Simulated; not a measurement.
# CHOS at 6 levels of theory: results, times and hardware

CHOS has 4 atoms, and is taken here with a charge of +1 and with spin multiplicity 1. A run at the CCSD(T)/def2-TZVPP level (118 basis functions) needed 2.8 s, on 2 threads of an Arm Neoverse V2.

Neighbour distances: S–O 1.77 Å, C–O 1.15 Å, S–H 1.35 Å. Single points, run with an electronic-structure code. Settings: def2-TZVPP (118 functions). Hardware for each run: 2 threads of an Arm Neoverse V2.
- PBE-D4: 0.65 s; energy −511.44081 hartree
- r²SCAN-D4: 1.4 s; energy −511.64034 hartree
- B3LYP-D4: 1.0 s; energy −511.75535 hartree
- PBE0-D4: 0.90 s; energy −511.46419 hartree, HOMO–LUMO gap 5.01 eV
- ωB97M-V: 2.9 s; energy −511.68899 hartree
- CCSD(T) (7 frozen orbitals): 2.8 s; energy −511.05745 hartree, correlation energy −0.55524 hartree

On like hardware and at like settings, ωB97M-V took about 2.0 times as long as r²SCAN-D4, and CCSD(T) about 2.0 times. No ratio to r²SCAN-D4 is drawn for PBE0-D4, because of a very short run.

The CCSD(T) run was launched with `dft run in.yaml --threads 2 --pin off --events-out ev --progress --plain --max-ram 4352MiB`.

Each time is the wall time of a single run on a host shared with other jobs, which makes it rough. The program was a development build of December 2026, and later builds may differ in speed. Unless noted, its times include a search for a lower state from other starts. The results hold for the settings shown, and need not be converged.
